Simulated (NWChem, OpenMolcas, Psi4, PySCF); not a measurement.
# C4H6: results and run times by method

C4H6 has 10 atoms, and is taken here with a charge of +1 and with spin multiplicity 2. A run at the CCSD(T)/6-31G* level (68 basis functions) finished in 66 s in Psi4, on 1 thread of an Intel Xeon at 2.7 GHz.

Neighbour distances: C–C 1.33 to 1.45 Å, C–H 1.08 to 1.09 Å. Single points, computed with Psi4 1.11. Settings: 6-31G* (68 functions); unrestricted.

| Method | Energy (hartree) | Correlation energy (hartree) | Wall time | Hardware | Notes |
| --- | --- | --- | --- | --- | --- |
| PBE | −155.44362 | – | 21 s | 1 thread, Intel Xeon Platinum 8488C (Sapphire Rapids) |  |
| r²SCAN | −155.56041 | – | 56 s | 1 thread, Intel Xeon Platinum 8488C (Sapphire Rapids) | also forces |
| HF | −154.64475 | – | 2.4 s | 1 thread, Intel Xeon Platinum 8488C (Sapphire Rapids) |  |
| B3LYP | −155.67046 | – | 24 s | 1 thread, Intel Xeon Platinum 8488C (Sapphire Rapids) |  |
| HSE06 | −155.48142 | – | 53 s | 1 thread, Intel Xeon Platinum 8488C (Sapphire Rapids) |  |
| PBE0 | −155.46719 | – | 39 s | 1 thread, Intel Xeon Platinum 8259CL (Cascade Lake) | also forces |
| B2PLYP | −155.47127 | – | 21 s | 1 thread, Intel Xeon Platinum 8488C (Sapphire Rapids) | 4 frozen orbitals; density fitting for correlation |
| MP2 | −155.09305 | −0.44829 | 3.3 s | 1 thread, Intel Xeon Platinum 8488C (Sapphire Rapids) | 4 frozen orbitals |
| MP3 | −155.13223 | −0.48747 | 5.4 s | 1 thread, Intel Xeon Platinum 8488C (Sapphire Rapids) | 4 frozen orbitals |
| CCSD | −155.14334 | −0.49859 | 21 s | 1 thread, Intel Xeon Platinum 8488C (Sapphire Rapids) | 4 frozen orbitals |
| CCSD(T) | −155.16073 | −0.51598 | 66 s | 1 thread, Intel Xeon at 2.7 GHz | 4 frozen orbitals |

At the same numerical settings on the same kind of machine, MP3 took about 1.6 times as long as MP2, and CCSD about 6.3 times. No ratio to MP2 is drawn for CCSD(T), since the runs differ in hardware. MP2 gives 87 % of the correlation energy of CCSD(T).

The geometry is the same as above. Single points, computed with NWChem 7.3.0. Settings: 6-31G* (68 functions); unrestricted.

| Method | Energy (hartree) | Correlation energy (hartree) | Hardware | Notes |
| --- | --- | --- | --- | --- |
| PBE | −155.44362 | – | 1 thread, Intel Xeon 6975P-C (Granite Rapids) |  |
| r²SCAN | −155.56041 | – | 1 thread, Intel Xeon 6975P-C (Granite Rapids) |  |
| HF | −154.64475 | – | 1 thread, AMD EPYC 7R13 (Zen 3) |  |
| PBE0 | −155.46719 | – | 1 thread, Intel Xeon 6975P-C (Granite Rapids) |  |
| B2PLYP | −155.47134 | – | 1 thread, Intel Xeon Platinum 8488C (Sapphire Rapids) | 4 frozen orbitals |
| MP2 | −155.09305 | −0.44829 | 1 thread, AMD EPYC 7R13 (Zen 3) | 4 frozen orbitals |
| MP3 | −155.13223 | −0.48747 | 1 thread, Intel Xeon Platinum 8488C (Sapphire Rapids) | 4 frozen orbitals |
| CCSD(T) | −155.16073 | −0.51598 | 1 thread, Intel Xeon at 2.8 GHz (Skylake/Cascade Lake) | 4 frozen orbitals |

MP2 gives 87 % of the correlation energy of CCSD(T).

The geometry is the same as above. Single points, computed with OpenMolcas 26.06. Settings: 6-31G* (68 functions). Each run used 1 thread of an Arm Neoverse V1.

| Method | Energy (hartree) | Notes |
| --- | --- | --- |
| PBE | −155.44362 | unrestricted |
| r²SCAN | −155.56039 | unrestricted |
| HF | −154.64475 | unrestricted |
| PBE0 | −155.46719 | unrestricted |
| CCSD(T) | −155.16116 | 4 frozen orbitals; restricted open-shell |

The geometry is the same as above. Single points, run with PySCF 2.14.0. Settings: 6-31G* (68 functions); unrestricted. Each one ran with 1 thread of an Intel Xeon 6975P-C (Granite Rapids).

| Method | Energy (hartree) | Correlation energy (hartree) | Notes |
| --- | --- | --- | --- |
| PBE | −155.44362 | – |  |
| r²SCAN | −155.56040 | – |  |
| CCSD(T) | −155.16073 | −0.51598 | 4 frozen orbitals |

The CCSD(T) (Psi4) run was launched with `python c4h6.py`.

Times are wall-clock times, each measured once on a shared host, where other jobs can slow it. Results belong to these settings; their convergence is not shown here.
